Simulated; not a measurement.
# B31GeN32 at 2 levels of theory: results, times and hardware

The system is a supercell of composition B31GeN32 with a charge of −1 per cell. A run at the HSE06 level (64 atoms, 1×1×1 shifted k mesh) needed 5.4 s, on one NVIDIA GB200 GPU and 8 threads of an Arm Neoverse V2. Every run below took under ten seconds.

Cell: 64 atoms, edges of 7.212 Å, angles of 90°, 5.86 Å³ per atom. Single point with forces, populations and analysis of states, run with an electronic-structure code. Settings: plane waves to 420 eV with PAW; a 1×1×1 shifted k mesh; no spin polarisation; symmetry off. HSE06 took 5.4 s on one NVIDIA GB200 GPU and 8 threads of an Arm Neoverse V2. Result: gap 1.94 eV, largest force 0.397 eV/Å.

Starting cell: 64 atoms, edges of 7.212 Å, angles of 90°, 5.86 Å³ per atom. Its atoms' positions may differ from those above. Relaxation of the atoms, computed with an electronic-structure code. Further output: populations. Settings: plane waves to 420 eV with PAW; a 1×1×1 shifted k mesh; no spin polarisation; symmetry off. PBEsol took 6.7 s on one NVIDIA GB200 GPU and 8 threads of an Arm Neoverse V2. Result: gap 1.18 eV.

The HSE06 run was launched with `dft run in.yaml --threads 8 --pin off --max-ram 118750MiB --runs-dir r --events-out ev --progress --plain --backend cuda --devices 0, --max-vram 170GiB`.

Each time is the wall time of a single run on a shared host, where other jobs can slow it. Other jobs may have used the GPU too. The times of the program are those of a development build of December 2026. Gaps lie between the cell's highest filled and lowest empty level on the k mesh. The 1×1×1 mesh is coarse, and a denser one would cost more. Results belong to these settings; their convergence is not shown here.
